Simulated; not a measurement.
# Timings for CH6AlGaOSi: LDA, CCSD(T) and more

CH6AlGaOSi (SMILES C[SiH]1[AlH][Ga]1[OH]) has 11 atoms, and is taken here as neutral and with spin multiplicity 1. A run at the CCSD(T)/def2-TZVPP level (278 basis functions) finished in 2.5 min, on 4 threads of an Intel Xeon at 2.8 GHz. Every run below took under five minutes.

Neighbour distances include: Ga–Si 2.73 Å, Ga–Al 2.43 Å, Ga–O 1.78 Å, Al–Si 2.35 Å. Single points, computed with an electronic-structure code. Hardware for each run: 4 threads of an Intel Xeon at 2.8 GHz.

| Method | Basis | Energy (hartree) | Correlation energy (hartree) | HOMO–LUMO gap (eV) | Dipole (D) | Wall time | Notes |
| --- | --- | --- | --- | --- | --- | --- | --- |
| LDA | def2-TZVPP (278 functions) | −2567.62092 | – | 1.98 | – | 1.6 s |  |
| BLYP-D4 | def2-TZVPP (278 functions) | −2573.83928 | – | 2.03 | – | 2.3 s |  |
| B97M-V | def2-TZVPP (278 functions) | −2573.26385 | – | 2.30 | – | 8.0 s |  |
| r²SCAN-D4 | def2-TZVPP (278 functions) | −2573.66079 | – | 2.27 | 1.35 | 4.6 s | also forces |
| HSE06-D4 | def2-TZVPP (278 functions) | −2573.15252 | – | 2.72 | – | 4.2 s |  |
| LC-ωPBE | def2-TZVPP (278 functions) | −2573.26722 | – | 7.35 | – | 3.3 s |  |
| PBE0-D4 | def2-TZVPP (278 functions) | −2573.17157 | – | 3.45 | – | 3.9 s |  |
| PBE-QIDH | def2-TZVPP (278 functions) | −2572.62837 | – | – | – | 9.5 s | 21 frozen orbitals |
| MP2 | def2-QZVPP (523 functions) | −2571.56808 | −1.14135 | – | – | 29 s | 21 frozen orbitals |
| RPA@PBE | def2-TZVPP (278 functions) | −2571.68552 | −1.40319 | – | – | 8.0 s | 21 frozen orbitals |
| CCSD(T) | def2-TZVPP (278 functions) | −2571.28920 | −0.92312 | – | – | 2.5 min | 21 frozen orbitals |

With matching settings and hardware, PBE-QIDH/def2-TZVPP took about 6.1 times as long as LDA/def2-TZVPP, RPA@PBE/def2-TZVPP about 5.2 times and CCSD(T)/def2-TZVPP about 96 times. No ratio to LDA/def2-TZVPP is drawn for r²SCAN-D4/def2-TZVPP or MP2/def2-QZVPP, since the runs differ in settings.

The CCSD(T)/def2-TZVPP run was launched with `dft run in.yaml --threads 4 --pin off --events-out ev --progress --plain --max-ram 10444MiB`.

Each time is the wall time of a single run on a shared host, where other jobs can slow it. The times of the program are those of a development build of December 2026. Unless noted, its times include a search for a lower state from other starts. Results belong to these settings; their convergence is not shown here.
